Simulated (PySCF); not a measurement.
# What KT2 and PBE0 cost for C8H15FO2Si

C8H15FO2Si (SMILES O=C(CCF)O[SiH2]C1CCCC1) has 27 atoms, and is taken here as neutral and with spin multiplicity 1. An NMR calculation at the PBE0/pcSseg-1 level (286 basis functions) took 64 s in PySCF, on 2 threads of an Intel Xeon Platinum 8488C (Sapphire Rapids). Every run below took under five minutes.

Neighbour distances include: Si–O 1.73 Å, Si–C 1.88 Å, C–F 1.37 Å, C–O 1.21 to 1.33 Å. NMR calculations, run with PySCF 2.14.0 (with in-house routines). Settings: pcSseg-1 (286 functions); density fitting. Each run used 2 threads of an Intel Xeon Platinum 8488C (Sapphire Rapids).
- KT2: 57 s; mean C shielding 130.3 ppm, mean H shielding 28.50 ppm, HOMO–LUMO gap 5.66 eV
- PBE0 (also field gradients and fields on a grid): 64 s; mean C shielding 131.0 ppm, mean H shielding 28.68 ppm, HOMO–LUMO gap 8.23 eV

No cost ratio is given, since the runs differ in settings.

Each time is the wall time of a single run on a shared host, where other jobs can slow it. The results hold for the settings shown, and need not be converged.
